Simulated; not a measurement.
# LiSn2: results and run times by method

LiSn2 has 3 atoms, and is taken here as neutral and with spin multiplicity 2. A run at the CCSD(T)/def2-TZVPP level (119 basis functions) needed 21 s, on 4 threads of an Arm Neoverse V1, building on an earlier run.

Neighbour distances: Sn–Sn 2.62 Å, Li–Sn 2.83 Å. Single points, computed with an electronic-structure code. Settings: unrestricted; no search from other starts; core potential; started from an earlier run. Each one ran with 4 threads of an Arm Neoverse V1.

| Method | Basis | Energy (hartree) | Correlation energy (hartree) | Wall time | Notes |
| --- | --- | --- | --- | --- | --- |
| PBE-D4 | def2-TZVP (114 functions) | −436.12882 | – | 3.7 s |  |
| r²SCAN-D4 | def2-TZVP (114 functions) | −436.30434 | – | 11 s |  |
| B3LYP-D4 | def2-TZVP (114 functions) | −436.30579 | – | 4.5 s |  |
| CAM-B3LYP-D4 | def2-TZVP (114 functions) | −436.09239 | – | 6.0 s |  |
| r²SCAN0-D4 | def2-TZVP (114 functions) | −436.24538 | – | 11 s |  |
| MP2 | def2-TZVP (114 functions) | −434.80674 | −0.62064 | 3.8 s | 8 frozen orbitals |
| RPA@PBE | def2-TZVP (114 functions) | −435.05484 | −0.91595 | 6.0 s | 8 frozen orbitals |
| CCSD(T) | def2-TZVPP (119 functions) | −434.83730 | −0.65057 | 21 s | 8 frozen orbitals |

No ratio to PBE-D4/def2-TZVP is drawn for the higher levels, because of different settings or a start from an earlier run. ⟨S²⟩ of the unrestricted determinant reaches 1.95, against 0.75 for a pure spin state. The T1 diagnostic reaches 0.060, so coupled cluster is less dependable here than usual.

The CCSD(T)/def2-TZVPP run was launched with `dft run in.yaml --threads 4 --pin off --events-out ev --progress --plain --max-ram 3916MiB`.

Each time is the wall time of a single run on a shared host, where other jobs can slow it. The program was a development build of December 2026, and later builds may differ in speed. Results belong to these settings; their convergence is not shown here.
